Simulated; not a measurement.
# GeP2H2 at 2 levels of theory: results, times and hardware

GeP2H2 (SMILES [PH-][P]=[GeH]) has 5 atoms, and is taken here with a charge of −1 and with spin multiplicity 2. A run at the r²SCAN-D4/def2-SVPD level (102 basis functions) finished in 2.4 s, on 2 threads of an Intel Xeon 6975P-C (Granite Rapids).

Neighbour distances: Ge–P 2.25 Å, P–P 2.09 Å, Ge–H 1.68 Å, P–H 1.38 Å. Single points, computed with an electronic-structure code. Settings: unrestricted. Each run used 2 threads of an Intel Xeon 6975P-C (Granite Rapids).
- r²SCAN-D4 (def2-SVPD, 102 functions; no search from other starts): 2.4 s; energy −2760.41509 hartree
- HF (STO-3G, 38 functions): 0.50 s; energy −2726.52912 hartree

No cost ratio is given, since the runs differ in settings. The highest filled level lies above zero in at least one run, where the extra charge is then held only by the finite basis. ⟨S²⟩ of the unrestricted determinant reaches 1.30, against 0.75 for a pure spin state.

The r²SCAN-D4/def2-SVPD run was launched with `dft run input.yaml --threads 2 --pin off --max-ram 4350MiB --events-out events.jsonl --progress --plain --runs-dir runs`.

Each time is the wall time of a single run on a host shared with other jobs, which makes it rough. The program was a development build of December 2026, and later builds may differ in speed. Unless noted, its times include a search for a lower state from other starts. Results belong to these settings; their convergence is not shown here.
